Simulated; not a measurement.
# What PBE and CCSD(T) cost for Al3H9O3

Al3H9O3 has 15 atoms, and is taken here with a charge of +1 and with spin multiplicity 2. A run at the CCSD(T)/def2-SVP level (141 basis functions) finished in 74 s, on 4 threads of an AMD EPYC 7B13 (Zen 3), building on an earlier run. Every run below took under five minutes.

Neighbour distances: Al–O 1.88 Å, Al–H 1.60 Å, O–H 0.97 to 0.98 Å. Single points, computed with an electronic-structure code. Settings: unrestricted; no search from other starts. Hardware for each run: 4 threads of an AMD EPYC 7B13 (Zen 3).
- PBE-D4 (def2-TZVP, 258 functions; started from an earlier run): 4.7 s; energy −957.75396 hartree
- B3LYP-D4 (def2-TZVP, 258 functions; started from an earlier run): 9.0 s; energy −958.50413 hartree
- PBE0-D4 (def2-TZVP, 258 functions): 10 s; energy −957.81063 hartree
- CCSD(T) (def2-SVP, 141 functions; 18 frozen orbitals; started from an earlier run): 74 s; energy −955.93563 hartree, correlation energy −0.85142 hartree

No ratio to PBE-D4/def2-TZVP is drawn for B3LYP-D4/def2-TZVP, PBE0-D4/def2-TZVP or CCSD(T)/def2-SVP, because of different settings or a start from an earlier run.

The CCSD(T)/def2-SVP run was launched with `dft run in.yaml --threads 4 --pin off --events-out ev --progress --plain --max-ram 4787MiB`.

Times are wall-clock times, each measured once on a shared host, where other jobs can slow it. The times of the program are those of a development build of December 2026. Results belong to these settings; their convergence is not shown here.
